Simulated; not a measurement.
# How long does r²SCAN take for CoNi2Si6?

The system is a crystal of composition CoNi2Si6. A run at the r²SCAN level (9 atoms, 14×14×14 k mesh) needed 2.3 min, on 4 threads of an Intel Xeon at 2.7 GHz.

Cell: 9 atoms, space group I4/mmm, edges of 8.530 Å, angles of 154.1°, 154.1° and 36.9°, 13.12 Å³ per atom. Single points with forces, stress, bands on a path, DOS, Bader charges and populations, computed with an electronic-structure code. Settings: a 14×14×14 k mesh; no spin polarisation. Hardware for each run: 4 threads of an Intel Xeon at 2.7 GHz.

| Method | Basis | Gap (eV) | Pressure (GPa) | Largest force (eV/Å) | Wall time | Notes |
| --- | --- | --- | --- | --- | --- | --- |
| PBE | PAW, 420 eV | none | 0.0 | 0.003 | 1.7 min |  |
| r²SCAN | PAW, 500 eV | none | −5.3 | 0.023 | 2.3 min | also fields on a grid |

No ratio is drawn from the two times, since the runs differ in settings.

The r²SCAN run was launched with `dft run input.yaml --threads 4 --pin off --max-ram 8192MiB --backend cpu --events-out ev --progress --plain --runs-dir out`.

Times are wall-clock times, each measured once on a shared host, where other jobs can slow it. The times of the program are those of a development build of December 2026. The results hold for the settings shown, and need not be converged.
